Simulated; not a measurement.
C3H9AlF3P: results and run times by method

C3H9AlF3P has 17 atoms, and is taken here as neutral and with spin multiplicity 1. A run at the RPA@PBE/def2-TZVP level (314 basis functions) needed 14 s, on 4 threads of an Arm Neoverse V1, building on an earlier run.

Neighbour distances: Al–P 2.41 Å, Al–F 1.69 Å, C–P 1.83 Å, C–H 1.11 Å. Single points, computed with an electronic-structure code. Settings: def2-TZVP (314 functions); no search from other starts; started from an earlier run. Each one ran with 4 threads of an Arm Neoverse V1.

Method      Energy (hartree)  Correlation energy (hartree)  HOMO–LUMO gap (eV)  Dipole (D)  Wall time  Notes
PBE-D4      −1002.79711       –                             6.52                7.26        5.5 s      also forces
r²SCAN-D4   −1003.29713       –                             7.12                –           9.0 s
B3LYP-D4    −1003.61347       –                             8.25                –           7.5 s
PBE0-D4     −1002.87156       –                             8.76                –           10 s
r²SCAN0-D4  −1003.23884       –                             9.14                –           13 s
MP2         −1001.80643       −1.49841                      –                   –           8.5 s      16 frozen orbitals
RPA@PBE     −1002.58979       −2.37865                      –                   –           14 s       16 frozen orbitals

No ratio to PBE-D4 is drawn for the higher levels, since the runs differ in settings.

The RPA@PBE run was launched with:
    dft run in.yaml --threads 4 --pin off --events-out ev --progress --plain --max-ram 4787MiB

Times are wall-clock times, each measured once on a shared host, where other jobs can slow it. The program was a development build of December 2026, and later builds may differ in speed. Results belong to these settings; their convergence is not shown here.
